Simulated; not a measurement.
Timings for Pt3H3: PBE, CCSD(T) and more

Pt3H3 has 6 atoms, and is taken here as neutral and with spin multiplicity 2. A run at the CCSD(T)/def2-SVP level (111 basis functions) took 2.2 min, on 4 threads of an Intel Xeon Platinum 8259CL (Cascade Lake), building on an earlier run. Every run below took under five minutes.

Neighbour distances: Pt–Pt 2.44 to 2.63 Å, Pt–H 1.53 to 1.56 Å. Single points, computed with an electronic-structure code. Settings: unrestricted; no search from other starts; core potential; started from an earlier run. Each one ran with 4 threads of an Intel Xeon Platinum 8259CL (Cascade Lake).

Method     Basis                      Energy (hartree)  Correlation energy (hartree)  Dipole (D)  Wall time  Notes
LDA        def2-TZVP (138 functions)  −359.33754        –                             –           1.5 s
PBE-D4     def2-TZVP (138 functions)  −359.99657        –                             –           3.2 s
r²SCAN-D4  def2-TZVP (138 functions)  −360.00998        –                             –           9.0 s
HF         def2-TZVP (138 functions)  −356.93308        –                             –           3.5 s
PBE0-D4    def2-TZVP (138 functions)  −359.80747        –                             –           9.5 s
ωB97M-V    def2-TZVP (138 functions)  −359.51369        –                             0.98        22 s       also forces
ωB97X-V    def2-TZVP (138 functions)  −359.68349        –                             –           34 s
PBE-QIDH   def2-TZVP (138 functions)  −359.24746        –                             –           11 s       no frozen orbitals
MP2        def2-TZVP (138 functions)  −358.33931        −1.40623                      –           4.1 s      no frozen orbitals
RPA@PBE    def2-TZVP (138 functions)  −358.68540        −1.85076                      –           5.5 s      no frozen orbitals
CCSD(T)    def2-SVP (111 functions)   −358.04217        −1.14340                      –           2.2 min    no frozen orbitals

No ratio to PBE-D4/def2-TZVP is drawn for the higher levels, because of different settings or a start from an earlier run. ⟨S²⟩ of the unrestricted determinant reaches 1.26, against 0.75 for a pure spin state. The T1 diagnostic reaches 0.048, so coupled cluster is less dependable here than usual.

The CCSD(T)/def2-SVP run was launched with:
    dft run in.yaml --threads 4 --pin off --events-out ev --progress --plain --max-ram 3916MiB

Times are wall-clock times, each measured once on a host shared with other jobs, which makes it rough. The program was a development build of December 2026, and later builds may differ in speed. The results hold for the settings shown, and need not be converged.
